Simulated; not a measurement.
# How long does HSE06 take for Na3ScF6?

The system is a crystal of composition Na3ScF6. A run at the HSE06 level (20 atoms, 4×2×2 k mesh) needed 3.1 min, on 6 threads of an Intel Xeon Platinum 8488C (Sapphire Rapids). Every run below took under five minutes.

Cell: 20 atoms, space group P2_1/c, edges of 5.536, 5.797 and 9.670 Å, angles of 90°, 123.7° and 90°, 12.90 Å³ per atom. Single points with forces, stress, DOS, Bader charges, populations and fields on a grid, computed with an electronic-structure code. Settings: no spin polarisation. Each one ran with 6 threads of an Intel Xeon Platinum 8488C (Sapphire Rapids).

| Method | Basis | k mesh | Gap (eV) | Pressure (GPa) | Largest force (eV/Å) | Wall time | Notes |
| --- | --- | --- | --- | --- | --- | --- | --- |
| r²SCAN | PAW (an earlier set), 500 eV | 4×4×4 | 7.95 | 0.0 | 0.010 | 51 s | also bands on a path |
| HSE06 | PAW (an earlier set), 420 eV | 4×2×2 | 9.32 | 1.0 | 0.115 | 3.1 min | also bands on a path |
| PBE0 | PAW (an earlier set), 420 eV | 4×2×2 | 10.09 | 1.0 | 0.117 | 95 s |  |

No ratio to r²SCAN is drawn for HSE06 or PBE0, since the runs differ in settings.

Starting cell: 20 atoms, space group P2_1/c, edges of 5.602, 5.803 and 9.807 Å, angles of 90°, 124.1° and 90°, 13.20 Å³ per atom. Relaxation of cell and atoms, run with an electronic-structure code. Settings: plane waves to 500 eV with PAW (an earlier set); a 2×2×2 k mesh; no spin polarisation. r²SCAN took 33 s on 6 threads of an Intel Xeon Platinum 8488C (Sapphire Rapids). Result: relaxed volume 12.90 Å³/atom, gap 7.95 eV.

The HSE06 run was launched with `dft run input.yaml --threads 6 --pin off --max-ram 14336MiB --backend cpu --events-out ev --progress --plain --runs-dir out`.

Each time is the wall time of a single run on a host shared with other jobs, which makes it rough. The program was a development build of December 2026, and later builds may differ in speed. Gaps are read on the k mesh, which can miss the band edges. Results belong to these settings; their convergence is not shown here.
